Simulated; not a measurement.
# Ga33Sb31 at 2 levels of theory: results, times and hardware

The system is a supercell of composition Ga33Sb31. A run at the HSE06 level (64 atoms, 1×1×1 shifted k mesh) took 2.7 min, on one NVIDIA H100 GPU and 4 threads of an AMD EPYC 7R13 (Zen 3). Every run below took under five minutes.

Cell: 64 atoms, edges of 12.227 Å, angles of 90°, 28.56 Å³ per atom. Single point with forces, populations, fields on a grid and analysis of states, run with an electronic-structure code. Settings: plane waves to 420 eV with PAW; a 1×1×1 shifted k mesh; no spin polarisation; symmetry off. HSE06 took 2.7 min on one NVIDIA H100 GPU and 4 threads of an AMD EPYC 7R13 (Zen 3). Result: largest force 0.274 eV/Å.

At one k point in this cell, the results of HSE06 may be off.

Starting cell: 64 atoms, edges of 12.227 Å, angles of 90°, 28.56 Å³ per atom. Its atoms' positions may differ from those above. Relaxation of the atoms, computed with an electronic-structure code. Further output: populations and fields on a grid. Settings: plane waves to 420 eV with PAW; a 1×1×1 shifted k mesh; no spin polarisation; symmetry off. PBEsol took 24 s on one NVIDIA H100 GPU and 4 threads of an AMD EPYC 7R13 (Zen 3). Result: no gap.

The HSE06 run was launched with `dft run in.yaml --threads 4 --pin off --max-ram 42750MiB --runs-dir r --events-out ev --progress --plain --backend cuda --devices 0, --max-vram 37GiB`.

Times are wall-clock times, each measured once on a shared host, where other jobs can slow it. Other jobs may have used the GPU too. The program was a development build of December 2026, and later builds may differ in speed. The 1×1×1 mesh is coarse, and a denser one would cost more. The results hold for the settings shown, and need not be converged.
